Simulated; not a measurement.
# Timings for Rb2Au3: PBE and r²SCAN

The system is a crystal of composition Rb2Au3. A relaxation of cell and atoms at the r²SCAN level (5 atoms, 10×10×10 k mesh) needed 1.7 min, on 4 threads of an Intel Xeon Platinum 8259CL (Cascade Lake).

Starting cell: 5 atoms, space group Immm, edges of 6.457 Å, angles of 134.5°, 129.2° and 70.5°, 29.15 Å³ per atom. Relaxations of cell and atoms, computed with an electronic-structure code. Settings: a 10×10×10 k mesh; no spin polarisation.
- PBE-D3(BJ) (plane waves to 420 eV with PAW): 3.0 min on 1 thread of an Intel Xeon Platinum 8488C (Sapphire Rapids); relaxed volume 28.72 Å³/atom, no gap
- r²SCAN (plane waves to 500 eV with PAW): 1.7 min on 4 threads of an Intel Xeon Platinum 8259CL (Cascade Lake); relaxed volume 29.13 Å³/atom, no gap

No ratio is drawn from the two times, since the runs differ in hardware and settings.

The r²SCAN run was launched with `dft run input.yaml --threads 4 --pin off --max-ram 8192MiB --backend cpu --events-out ev --progress --plain --runs-dir out`.

Each time is the wall time of a single run on a host shared with other jobs, which makes it rough. The program was a development build of December 2026, and later builds may differ in speed. Results belong to these settings; their convergence is not shown here.
